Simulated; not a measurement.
# CAlOSi: results and run times by method

CAlOSi (SMILES O=C=[Si+][Al]) has 4 atoms, and is taken here with a charge of +1 and with spin multiplicity 3, which need not be its ground state. A run at the CCSD(T)/def2-TZVPP level (146 basis functions) took 70 s, on 1 thread of an AMD EPYC 7R43 (Zen 3). Every run below took under five minutes.

Neighbour distances: Al–Si 2.69 Å, Si–C 1.88 Å, C–O 1.14 Å. Single points, run with an electronic-structure code. Settings: unrestricted. Each run used 1 thread of an AMD EPYC 7R43 (Zen 3).

| Method | Basis | Energy (hartree) | Correlation energy (hartree) | Wall time | Notes |
| --- | --- | --- | --- | --- | --- |
| PBE0 | def2-TZVPD (163 functions) | −644.61031 | – | 13 s | also forces |
| CCSD(T) | def2-TZVPP (146 functions) | −643.87264 | −0.52785 | 70 s | 12 frozen orbitals |

No cost ratio is given, since the runs differ in settings.

Another geometry was used too. Neighbour distances: Al–Si 2.44 Å, Si–C 1.82 Å, C–O 1.15 Å. Single point, run with an electronic-structure code. Settings: def2-SVP (64 functions); unrestricted; no search from other starts. r²SCAN-D4 took 3.6 s on 1 thread of an AMD EPYC 7R43 (Zen 3). Result: energy −644.51403 hartree.

The CCSD(T)/def2-TZVPP run was launched with `dft run input.yaml --threads 1 --pin off --max-ram 2610MiB --events-out events.jsonl --progress --plain --runs-dir runs`.

Times are wall-clock times, each measured once on a host shared with other jobs, which makes it rough. The program was a development build of December 2026, and later builds may differ in speed. Unless noted, its times include a search for a lower state from other starts. Results belong to these settings; their convergence is not shown here.
